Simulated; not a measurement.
# CH8FNO2Si2 at 8 levels of theory: results, times and hardware

CH8FNO2Si2 (SMILES CN([SiH2]F)[SiH](O)O) has 15 atoms, and is taken here as neutral and with spin multiplicity 1. A run at the CCSD(T)/def2-TZVPP level (351 basis functions) needed 17 s, on one NVIDIA H100 GPU and 2 threads of an AMD EPYC 7R13 (Zen 3). Every run below took under a minute.

Neighbour distances include: Si–F 1.61 Å, Si–O 1.63 to 1.64 Å, Si–N 1.71 to 1.73 Å, C–N 1.46 Å. Single points, computed with an electronic-structure code. Each run used one NVIDIA H100 GPU and 2 threads of an AMD EPYC 7R13 (Zen 3).

| Method | Basis | Energy (hartree) | Correlation energy (hartree) | HOMO–LUMO gap (eV) | Dipole (D) | Wall time | Notes |
| --- | --- | --- | --- | --- | --- | --- | --- |
| PBE-D4 | def2-TZVPP (351 functions) | −926.67219 | – | 5.77 | 1.58 | 9.5 s | also forces |
| r²SCAN-D4 | def2-TZVPP (351 functions) | −927.13195 | – | 6.51 | 1.63 | 14 s | also forces |
| B3LYP-D4 | def2-TZVPP (351 functions) | −927.41651 | – | 7.54 | 1.72 | 12 s | also forces |
| PBE0-D4 | def2-TZVPP (351 functions) | −926.74267 | – | 8.03 | – | 15 s |  |
| ωB97X-V | def2-TZVPP (351 functions) | −927.14579 | – | 12.43 | – | 14 s |  |
| B2PLYP | def2-TZVPP (351 functions) | −926.88347 | – | – | – | 15 s | 15 frozen orbitals |
| MP2 | def2-QZVPP (665 functions) | −925.92136 | −1.46421 | – | – | 16 s | 15 frozen orbitals |
| CCSD(T) | def2-TZVPP (351 functions) | −925.86715 | −1.44612 | – | – | 17 s | 15 frozen orbitals |

No ratio to PBE-D4/def2-TZVPP is drawn for the higher levels, because of different settings or a GPU on a shared host.

The CCSD(T)/def2-TZVPP run was launched with `dft run in.yaml --threads 2 --pin off --events-out ev --progress --plain --max-ram 32768MiB --backend cuda --devices 0, --max-vram 18GiB`.

Times are wall-clock times, each measured once on a shared host, where other jobs can slow it. Other jobs may have used the GPU too. The times of the program are those of a development build of December 2026. Unless noted, its times include a search for a lower state from other starts. The results hold for the settings shown, and need not be converged.
